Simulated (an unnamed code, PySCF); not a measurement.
# C5H6FNSe at 3 levels of theory: results, times and hardware

C5H6FNSe (SMILES CCc1cc(F)[se]n1) has 14 atoms, and is taken here as neutral and with spin multiplicity 1. A TDDFT calculation at the PBE0/def2-SVPD level (232 basis functions) finished in PySCF, on 1 thread of an Arm Neoverse V2.

Neighbour distances include: N–Se 1.78 Å, C–Se 1.86 Å, C–F 1.33 Å, C–N 1.30 Å. Single points, computed with the unnamed code. Hardware for each run: 4 threads of an Arm Neoverse V1.
- r²SCAN-D4 (def2-SVP, 160 functions; no search from other starts): 2.9 s; energy −2749.51779 hartree
- HF (STO-3G, 59 functions): 0.34 s; energy −2715.83153 hartree

No ratio is drawn from the two times, since the runs differ in settings.

Neighbour distances include: N–Se 1.78 Å, C–Se 1.86 Å, C–F 1.33 Å, C–N 1.30 Å. TDDFT calculation with polarisability and fields on a grid, run with PySCF 2.14.0 (with in-house routines). Settings: def2-SVPD (232 functions); density fitting; PBE0 (6 singlets and 2 triplets). Result: lowest singlet excitation 4.90 eV, HOMO–LUMO gap 6.22 eV.

The r²SCAN-D4/def2-SVP run was launched with `dft run input.yaml --threads 4 --pin off --max-ram 7830MiB --events-out events.jsonl --progress --plain --runs-dir runs`.

Times are wall-clock times, each measured once on a host shared with other jobs, which makes it rough. The times of the unnamed code are those of a development build of December 2026. Unless noted, its times include a search for a lower state from other starts. The results hold for the settings shown, and need not be converged.
